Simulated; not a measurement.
# The cost of calculations on CrCu31I32

The system is a supercell of composition CrCu31I32 with a charge of +1 per cell. A run at the HSE06 level (64 atoms, 1×1×1 shifted k mesh) finished in 77 s, on one NVIDIA GB200 GPU and 8 threads of an Arm Neoverse V2.

Cell: 64 atoms, edges of 11.882 Å, angles of 90°, 26.21 Å³ per atom. Single point with forces, populations and analysis of states, run with an electronic-structure code. Settings: plane waves to 420 eV with PAW; a 1×1×1 shifted k mesh; no spin polarisation; symmetry off. HSE06 took 77 s on one NVIDIA GB200 GPU and 8 threads of an Arm Neoverse V2. Result: gap 2.28 eV, largest force 0.336 eV/Å.

Starting cell: 64 atoms, edges of 11.882 Å, angles of 90°, 26.21 Å³ per atom. Its atoms' positions may differ from those above. Relaxation of the atoms, computed with an electronic-structure code. Further output: populations. Settings: plane waves to 420 eV with PAW; a 1×1×1 shifted k mesh; no spin polarisation; symmetry off. PBEsol took 8.8 s on one NVIDIA GB200 GPU and 8 threads of an Arm Neoverse V2. Result: gap 0.36 eV.

The HSE06 run was launched with `dft run in.yaml --threads 8 --pin off --max-ram 118750MiB --runs-dir r --events-out ev --progress --plain --backend cuda --devices 0, --max-vram 170GiB`.

Times are wall-clock times, each measured once on a host shared with other jobs, which makes it rough. Other jobs may have used the GPU too. The times of the program are those of a development build of December 2026. Gaps lie between the cell's highest filled and lowest empty level on the k mesh. The results hold for the settings shown, and need not be converged.
